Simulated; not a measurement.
# CH3F3Ti at 3 levels of theory: results, times and hardware

CH3F3Ti has 8 atoms, and is taken here as neutral and with spin multiplicity 1. A run at the CCSD(T)/def2-SVP level (102 basis functions) needed 20 s, on 2 threads of an Arm Neoverse V2.

Neighbour distances include: Ti–F 1.75 to 2.19 Å, Ti–C 1.82 Å, Ti–H 2.27 Å, F–H 0.96 Å. Single points, run with an electronic-structure code. Each one ran with 2 threads of an Arm Neoverse V2.
- MP2 (def2-TZVPP, 230 functions; 9 frozen orbitals): 9.9 s; energy −1187.95444 hartree, correlation energy −1.38909 hartree
- CCSD(T) (def2-SVP, 102 functions; 9 frozen orbitals): 20 s; energy −1187.09965 hartree, correlation energy −1.07853 hartree

No cost ratio is given, since the runs differ in settings.

Another geometry was used too. Neighbour distances include: Ti–F 1.70 to 2.11 Å, Ti–C 1.88 Å, Ti–H 1.95 Å, F–H 1.01 Å. Single point, computed with an electronic-structure code. Settings: def2-SVP (102 functions); no search from other starts. r²SCAN-D4 took 2.2 s on 2 threads of an Arm Neoverse V2. Result: energy −1188.45771 hartree, HOMO–LUMO gap 2.27 eV.

The CCSD(T)/def2-SVP run was launched with `dft run input.yaml --threads 2 --pin off --max-ram 5220MiB --events-out events.jsonl --progress --plain --runs-dir runs`.

Times are wall-clock times, each measured once on a host shared with other jobs, which makes it rough. The times of the program are those of a development build of December 2026. Unless noted, its times include a search for a lower state from other starts. The results hold for the settings shown, and need not be converged.
